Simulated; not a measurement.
# How long does CCSD(T) take for BeTe2?

BeTe2 has 3 atoms, and is taken here with a charge of −1 and with spin multiplicity 4, which need not be its ground state. A run at the CCSD(T)/def2-TZVPPD level (140 basis functions) finished in 46 s, on 4 threads of an Arm Neoverse V2, building on an earlier run. Every run below took under a minute.

Neighbour distances: Te–Te 3.27 Å, Be–Te 2.36 Å. Single points, run with an electronic-structure code. Settings: unrestricted; no search from other starts. Each run used 4 threads of an Arm Neoverse V2.

| Method | Basis | Energy (hartree) | Correlation energy (hartree) | Wall time | Notes |
| --- | --- | --- | --- | --- | --- |
| BLYP-D4 | def2-TZVPD (140 functions) | −550.76499 | – | 2.5 s | core potential; started from an earlier run |
| PBE-D4 | def2-TZVPD (140 functions) | −550.83080 | – | 2.1 s | core potential; started from an earlier run |
| r²SCAN-D4 | def2-TZVPD (140 functions) | −551.07348 | – | 5.5 s | core potential; started from an earlier run |
| HF | STO-3G (59 functions) | −13108.66851 | – | 1.0 s |  |
| LC-ωPBE | def2-TZVPD (140 functions) | −550.89487 | – | 8.0 s | core potential; started from an earlier run |
| PBE0-D4 | def2-TZVPD (140 functions) | −550.86679 | – | 3.1 s | core potential; started from an earlier run |
| ωB97M-V | def2-TZVPD (140 functions) | −550.78680 | – | 34 s | core potential; started from an earlier run |
| PBE-QIDH | def2-TZVPD (140 functions) | −550.53038 | – | 7.5 s | 8 frozen orbitals; core potential; started from an earlier run |
| MP2 | def2-TZVPD (140 functions) | −549.67032 | −0.95471 | 3.0 s | 8 frozen orbitals; core potential; started from an earlier run |
| RPA@PBE | def2-TZVPD (140 functions) | −549.95858 | −1.28435 | 4.4 s | 8 frozen orbitals; core potential; started from an earlier run |
| CCSD(T) | def2-TZVPPD (140 functions) | −549.66485 | −0.94925 | 46 s | 8 frozen orbitals; core potential; started from an earlier run |

No ratio to PBE-D4/def2-TZVPD is drawn for the higher levels, because of different settings or a start from an earlier run. The highest filled level lies above zero in at least one run, where the extra charge is then held only by the finite basis.

The CCSD(T)/def2-TZVPPD run was launched with `dft run in.yaml --threads 4 --pin off --events-out ev --progress --plain --max-ram 3916MiB`.

Each time is the wall time of a single run on a shared host, where other jobs can slow it. The times of the program are those of a development build of December 2026. The results hold for the settings shown, and need not be converged.
